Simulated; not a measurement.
# What PBE and r²SCAN cost for MgV2PbO2F8

The system is a periodic cell of composition MgV2PbO2F8. A run at the r²SCAN level (14 atoms, 5×4×4 k mesh) finished in 30 min, on 1 thread of an Arm Neoverse N1.

Cell: 14 atoms, space group P1, edges of 5.162, 5.819 and 7.232 Å, angles of 104.5°, 105.6° and 90.6°, 14.42 Å³ per atom. Single points with forces, stress, populations and field gradients, run with an electronic-structure code. Settings: a 5×4×4 k mesh; spin-polarised. Each run used 1 thread of an Arm Neoverse N1.

| Method | Basis | Gap (eV) | Pressure (GPa) | Largest force (eV/Å) | Net moment (μB) | Wall time | Notes |
| --- | --- | --- | --- | --- | --- | --- | --- |
| PBE | PAW, 420 eV | 0.98 | −2.2 | 1.453 | 2.00 | 15 min | also fields on a grid |
| r²SCAN | PAW, 500 eV | 1.65 | −6.0 | 1.954 | 2.00 | 30 min |  |

No cost ratio is given, since the runs differ in settings. The forces show that the atoms are well away from equilibrium.

The r²SCAN run was launched with `dft run input.yaml --threads 1 --pin off --max-ram 3072MiB --backend cpu --events-out ev --progress --plain --runs-dir out`.

Times are wall-clock times, each measured once on a host shared with other jobs, which makes it rough. The program was a development build of December 2026, and later builds may differ in speed. With spin, its times can include a search for a lower state. Gaps are read on the k mesh, which can miss the band edges. Results belong to these settings; their convergence is not shown here.
